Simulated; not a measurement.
# What PBE and r²SCAN cost for ZrOs

The system is a crystal of composition ZrOs. A relaxation of cell and atoms at the r²SCAN level (2 atoms, 18×18×14 k mesh) took 89 s, on 1 thread of an AMD EPYC 9R45 (Zen 5). Every run below took under five minutes.

Starting cell: 2 atoms, space group P4/mmm, edges of 3.005, 3.005 and 3.939 Å, angles of 90°, 17.79 Å³ per atom. Relaxation of cell and atoms, computed with an electronic-structure code. Settings: plane waves to 500 eV with PAW; an 18×18×14 k mesh; no spin polarisation. r²SCAN took 89 s on 1 thread of an AMD EPYC 9R45 (Zen 5). Result: relaxed volume 17.53 Å³/atom, no gap.

Starting cell: 2 atoms, space group P4/mmm, edges of 3.676, 3.676 and 2.595 Å, angles of 90°, 17.54 Å³ per atom. Relaxation of cell and atoms, run with an electronic-structure code. Settings: plane waves to 420 eV with PAW; a 5×5×7 k mesh; no spin polarisation. PBE took 4.6 s on 1 thread of an Arm Neoverse V2. Result: relaxed volume 19.68 Å³/atom, no gap.

The r²SCAN run was launched with `dft run input.yaml --threads 1 --pin off --max-ram 3072MiB --backend cpu --events-out ev --progress --plain --runs-dir out`.

Each time is the wall time of a single run on a shared host, where other jobs can slow it. The times of the program are those of a development build of December 2026. The results hold for the settings shown, and need not be converged.
